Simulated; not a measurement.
MoHO2F3: results and run times by method

MoHO2F3 (SMILES [O]=[Mo]([OH])([F])([F])[F]) has 7 atoms, and is taken here as neutral and with spin multiplicity 1. A run at the CCSD(T)/def2-TZVPP level (225 basis functions) finished in 7.0 min, on 4 threads of an Arm Neoverse V1. Every run below took under ten minutes.

Neighbour distances: Mo–F 1.85 Å, Mo–O 1.64 to 1.85 Å, O–H 0.96 Å. Single points, run with an electronic-structure code. Settings: def2-TZVPP (225 functions); core potential. Each run used 4 threads of an Arm Neoverse V1.

Method      Energy (hartree)  Correlation energy (hartree)  HOMO–LUMO gap (eV)  Dipole (D)  Wall time  Notes
LDA         −516.17611        –                             4.06                –           1.4 s
revPBE-D4   −519.16009        –                             4.05                –           2.4 s
B97M-V      −519.07575        –                             4.51                –           9.5 s
r²SCAN-D4   −519.08483        –                             4.41                2.93        5.5 s      also forces
HSE06-D4    −518.73322        –                             5.70                –           3.4 s
PBE0-D4     −518.75211        –                             6.49                –           3.3 s
r²SCANh-D4  −519.01954        –                             5.34                –           5.0 s
PBE-QIDH    −518.62632        –                             –                   –           7.0 s      5 frozen orbitals
MP2         −518.66702        −1.84625                      –                   –           12 s       5 frozen orbitals; scalar-relativistic
RPA@PBE     −518.98584        −2.63291                      –                   –           6.5 s      5 frozen orbitals
CCSD(T)     −518.33103        −1.85454                      –                   –           7.0 min    5 frozen orbitals

At the same numerical settings on the same kind of machine, PBE-QIDH took about 5.2 times as long as LDA, RPA@PBE about 4.8 times and CCSD(T) about 310 times. No ratio to LDA is drawn for r²SCAN-D4 or MP2, since the runs differ in settings.

The CCSD(T) run was launched with:
    dft run in.yaml --threads 4 --pin off --events-out ev --progress --plain --max-ram 10444MiB

Each time is the wall time of a single run on a host shared with other jobs, which makes it rough. The program was a development build of December 2026, and later builds may differ in speed. Unless noted, its times include a search for a lower state from other starts. The results hold for the settings shown, and need not be converged.
